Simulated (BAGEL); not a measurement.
# CH4F2Ge: results and run times by method

CH4F2Ge (SMILES F[CH2][GeH2][F]) has 8 atoms, and is taken here as neutral and with spin multiplicity 1. A run at the B3LYP/cc-pVDZ level (89 basis functions) took 9.0 s in BAGEL, on 1 thread of an Arm Neoverse V2. Every run below took under ten seconds.

Neighbour distances include: Ge–F 1.75 Å, Ge–C 2.00 Å, C–F 1.38 Å, Ge–H 1.50 to 1.51 Å. Single points, run with BAGEL 1.2.2. Settings: cc-pVDZ (89 functions); density fitting with qzvpp-jkfit. Each one ran with 1 thread of an Arm Neoverse V2.

| Method | Energy (hartree) | HOMO–LUMO gap (eV) | Dipole (D) | Wall time |
| --- | --- | --- | --- | --- |
| HF | −2314.42674 | 15.45 | 2.83 | 2.0 s |
| B3LYP | −2317.22613 | 8.01 | 2.35 | 9.0 s |
| PBE0 | −2316.68026 | 8.55 | 2.39 | 9.0 s |

No ratio to HF is drawn for B3LYP or PBE0, because of a very short run.

The B3LYP run was launched with `BAGEL_NUM_THREADS=1 BAGEL job.json > job.out`.

Times are wall-clock times, each measured once on a shared host, where other jobs can slow it. The results hold for the settings shown, and need not be converged.
